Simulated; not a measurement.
# Timings for C7H6N2: HF and r²SCAN

C7H6N2 (SMILES C#Cn1ccnc1C=C) has 15 atoms, and is taken here as neutral and with spin multiplicity 1. A run at the r²SCAN-D4/def2-SVP level (156 basis functions) took 7.8 s, on 2 threads of an Intel Xeon at 2.5 GHz (Skylake/Cascade Lake).

Neighbour distances: C–N 1.31 to 1.38 Å, C–C 1.20 to 1.44 Å, C–H 1.05 to 1.08 Å. Single points, run with an electronic-structure code. Each one ran with 2 threads of an Intel Xeon at 2.5 GHz (Skylake/Cascade Lake).
- r²SCAN-D4 (def2-SVP, 156 functions; no search from other starts): 7.8 s; energy −379.25140 hartree, HOMO–LUMO gap 3.69 eV
- HF (STO-3G, 51 functions): 1.5 s; energy −372.64431 hartree

No cost ratio is given, since the runs differ in settings.

The r²SCAN-D4/def2-SVP run was launched with `dft run input.yaml --threads 2 --pin off --max-ram 5220MiB --events-out events.jsonl --progress --plain --runs-dir runs`.

Times are wall-clock times, each measured once on a host shared with other jobs, which makes it rough. The program was a development build of December 2026, and later builds may differ in speed. Unless noted, its times include a search for a lower state from other starts. The results hold for the settings shown, and need not be converged.
